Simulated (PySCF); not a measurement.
# DyNH3Cl3 at 4 levels of theory: results, times and hardware

DyNH3Cl3 has 8 atoms, and is taken here as neutral and with spin multiplicity 1. A run at the B3LYP level (116 basis functions) needed 20 s in PySCF, on 2 threads of an Intel Xeon at 2.5 GHz (Skylake/Cascade Lake), building on an earlier run. Every run below took under a minute.

Neighbour distances: Dy–Cl 2.50 Å, Dy–N 2.46 Å, N–H 1.03 Å. Single points with forces, run with PySCF 2.14.0. Settings: Dy lcecp-1-SVP with ECP55, Cl def2-SVP, N def2-SVP, H def2-SVP (116 functions); density fitting; 9 f electrons in the core, outside the multiplicity; started from an earlier run. Hardware for each run: 2 threads of an Intel Xeon at 2.5 GHz (Skylake/Cascade Lake).
- BLYP: 22 s; energy −1474.00791 hartree, HOMO–LUMO gap 4.98 eV, dipole 5.48 D
- TPSS: 31 s; energy −1474.15454 hartree, HOMO–LUMO gap 5.59 eV, dipole 5.52 D
- HF: 8.9 s; energy −1471.20729 hartree, HOMO–LUMO gap 12.74 eV, dipole 5.64 D
- B3LYP: 20 s; energy −1474.14271 hartree, HOMO–LUMO gap 6.66 eV, dipole 5.53 D

No ratio to BLYP is drawn for TPSS or B3LYP, because of a start from an earlier run.

The B3LYP run was launched with `OMP_NUM_THREADS=2 python run.py`.

Times are wall-clock times, each measured once on a host shared with other jobs, which makes it rough. The results hold for the settings shown, and need not be converged.
